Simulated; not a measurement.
# C4H7Br at 12 levels of theory: results, times and hardware

C4H7Br (SMILES CC1(Br)CC1) has 12 atoms, and is taken here as neutral and with spin multiplicity 1. A run at the CCSD(T)/def2-TZVPP level (270 basis functions) took 3.4 min, on 4 threads of an Intel Xeon Platinum 8259CL (Cascade Lake).

Neighbour distances: C–Br 1.93 Å, C–C 1.49 to 1.51 Å, C–H 1.08 to 1.09 Å. Single points, computed with an electronic-structure code. Hardware for each run: 4 threads of an Intel Xeon Platinum 8259CL (Cascade Lake).

| Method | Basis | Energy (hartree) | Correlation energy (hartree) | HOMO–LUMO gap (eV) | Dipole (D) | Wall time | Notes |
| --- | --- | --- | --- | --- | --- | --- | --- |
| BLYP-D4 | def2-TZVPP (270 functions) | −2730.77861 | – | 5.18 | – | 2.4 s |  |
| revPBE-D4 | def2-TZVPP (270 functions) | −2730.58739 | – | 5.25 | – | 2.4 s |  |
| B97M-V | def2-TZVPP (270 functions) | −2730.37082 | – | 5.91 | – | 9.5 s |  |
| r²SCAN-D4 | def2-TZVPP (270 functions) | −2730.71498 | – | 5.74 | 2.13 | 5.5 s | also forces |
| HF | def2-SVP (123 functions) | −2727.50405 | – | – | 2.12 | 1.5 s | also forces |
| HSE06-D4 | def2-TZVPP (270 functions) | −2730.33843 | – | 6.71 | – | 4.1 s |  |
| PBE0-D4 | def2-TZVPP (270 functions) | −2730.34447 | – | 7.49 | – | 3.8 s |  |
| r²SCAN0-D4 | def2-TZVPP (270 functions) | −2730.70235 | – | 7.82 | – | 5.5 s |  |
| B2PLYP | def2-TZVPP (270 functions) | −2730.29067 | – | – | – | 7.5 s | 13 frozen orbitals |
| MP2 | def2-QZVPP (527 functions) | −2729.36543 | −1.32042 | – | – | 34 s | 13 frozen orbitals |
| RPA@PBE | def2-TZVPP (270 functions) | −2729.47265 | −1.53440 | – | – | 6.0 s | 13 frozen orbitals |
| CCSD(T) | def2-TZVPP (270 functions) | −2729.02676 | −1.03811 | – | – | 3.4 min | 13 frozen orbitals |

At the same numerical settings on the same kind of machine, B2PLYP/def2-TZVPP took about 3.1 times as long as BLYP-D4/def2-TZVPP, RPA@PBE/def2-TZVPP about 2.5 times and CCSD(T)/def2-TZVPP about 84 times. No ratio to BLYP-D4/def2-TZVPP is drawn for r²SCAN-D4/def2-TZVPP or MP2/def2-QZVPP, since the runs differ in settings.

The CCSD(T)/def2-TZVPP run was launched with `dft run in.yaml --threads 4 --pin off --events-out ev --progress --plain --max-ram 10444MiB`.

Times are wall-clock times, each measured once on a host shared with other jobs, which makes it rough. The times of the program are those of a development build of December 2026. Unless noted, its times include a search for a lower state from other starts. Results belong to these settings; their convergence is not shown here.
